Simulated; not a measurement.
# What PBE and RPA@PBE cost for Al10P10H30

Al10P10H30 has 50 atoms, and is taken here as neutral and with spin multiplicity 1. A run at the RPA@PBE/def2-SVP level (510 basis functions) took 10 s, on one NVIDIA H100 GPU and 2 threads of an AMD EPYC 7R13 (Zen 3), building on an earlier run. Every run below took under a minute.

Neighbour distances: Al–P 2.37 to 2.48 Å, P–H 1.42 Å, Al–H 1.59 to 1.60 Å. Single points, run with an electronic-structure code. Settings: no search from other starts. Hardware for each run: one NVIDIA H100 GPU and 2 threads of an AMD EPYC 7R13 (Zen 3).

| Method | Basis | Energy (hartree) | Correlation energy (hartree) | HOMO–LUMO gap (eV) | Dipole (D) | Wall time | Notes |
| --- | --- | --- | --- | --- | --- | --- | --- |
| PBE-D4 | def2-SVP (510 functions) | −5851.57767 | – | 4.03 | 5.34 | 7.0 s | density fitting; started from an earlier run; also forces |
| r²SCAN-D4 | def2-SVP (510 functions) | −5854.05161 | – | 4.46 | 5.53 | 9.5 s | density fitting; started from an earlier run; also forces |
| HF | 6-31G (320 functions) | −5843.54004 | – | 11.40 | – | 6.5 s |  |
| B3LYP-D4 | 6-31G (320 functions) | −5856.11285 | – | 5.96 | – | 8.0 s |  |
| PBE0-D4 | def2-SVP (510 functions) | −5852.18083 | – | 5.86 | – | 7.0 s | density fitting; started from an earlier run |
| ωB97M-V | def2-SVP (510 functions) | −5854.07429 | – | 9.46 | – | 15 s | density fitting; started from an earlier run |
| MP2 | def2-SVP (510 functions) | −5844.59942 | −1.95058 | – | – | 9.0 s | 100 frozen orbitals; started from an earlier run |
| RPA@PBE | def2-SVP (510 functions) | −5846.11252 | −3.68627 | – | – | 10 s | 100 frozen orbitals; started from an earlier run |

No ratio to PBE-D4/def2-SVP is drawn for the higher levels, because of different settings or a start from an earlier run.

The RPA@PBE/def2-SVP run was launched with `dft run in.yaml --threads 2 --pin off --events-out ev --progress --plain --max-ram 22528MiB --backend cuda --devices 0, --max-vram 18GiB`.

Each time is the wall time of a single run on a shared host, where other jobs can slow it. Other jobs may have used the GPU too. The program was a development build of December 2026, and later builds may differ in speed. The results hold for the settings shown, and need not be converged.
